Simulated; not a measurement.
# C6H8O: results and run times by method

C6H8O (SMILES OC1C=CC=CC1) has 15 atoms, and is taken here as neutral and with spin multiplicity 1. A run at the CCSD(T)/def2-SVP level (138 basis functions) needed 50 s, on 2 threads of an Arm Neoverse V2. Every run below took under a minute.

Neighbour distances: C–O 1.43 Å, C–C 1.35 to 1.53 Å, O–H 0.97 Å, C–H 1.09 to 1.11 Å. Single points, run with an electronic-structure code. Hardware for each run: 2 threads of an Arm Neoverse V2.

| Method | Basis | Energy (hartree) | Correlation energy (hartree) | Wall time | Notes |
| --- | --- | --- | --- | --- | --- |
| MP2 | def2-TZVPP (329 functions) | −308.01480 | −1.21090 | 17 s | 7 frozen orbitals |
| CCSD(T) | def2-SVP (138 functions) | −307.54154 | −1.08290 | 50 s | 7 frozen orbitals |

No cost ratio is given, since the runs differ in settings.

Another geometry was used too. Neighbour distances: C–O 1.42 Å, C–C 1.33 to 1.54 Å, O–H 0.96 Å, C–H 1.08 to 1.10 Å. Single point, run with an electronic-structure code. Settings: def2-SVP (138 functions); no search from other starts. r²SCAN-D4 took 3.6 s on 2 threads of an Arm Neoverse V2. Result: energy −308.22929 hartree, HOMO–LUMO gap 3.94 eV.

The CCSD(T)/def2-SVP run was launched with `dft run input.yaml --threads 2 --pin off --max-ram 5220MiB --events-out events.jsonl --progress --plain --runs-dir runs`.

Each time is the wall time of a single run on a shared host, where other jobs can slow it. The program was a development build of December 2026, and later builds may differ in speed. Unless noted, its times include a search for a lower state from other starts. The results hold for the settings shown, and need not be converged.
